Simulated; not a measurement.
MgGeSiH4: results and run times by method

MgGeSiH4 (SMILES [MgH][Ge][SiH3]) has 7 atoms, and is taken here as neutral and with spin multiplicity 1. A run at the r²SCAN-D4/def2-SVP level (88 basis functions) needed 2.5 s, on 1 thread of an Arm Neoverse V2. Every run below took under ten seconds.

Neighbour distances: Ge–Si 2.37 Å, Mg–Ge 2.48 Å, Si–H 1.48 to 1.49 Å, Mg–H 1.79 Å. Single points, computed with an electronic-structure code. Each one ran with 1 thread of an Arm Neoverse V2.

Method     Basis                    Energy (hartree)  Wall time  Notes
r²SCAN-D4  def2-SVP (88 functions)  −2568.41138       2.5 s      no search from other starts
HF         STO-3G (40 functions)    −2536.66828       0.22 s

No ratio is drawn from the two times, since the runs differ in settings.

The r²SCAN-D4/def2-SVP run was launched with:
    dft run input.yaml --threads 1 --pin off --max-ram 2610MiB --events-out events.jsonl --progress --plain --runs-dir runs

Each time is the wall time of a single run on a shared host, where other jobs can slow it. The program was a development build of December 2026, and later builds may differ in speed. Unless noted, its times include a search for a lower state from other starts. The results hold for the settings shown, and need not be converged.
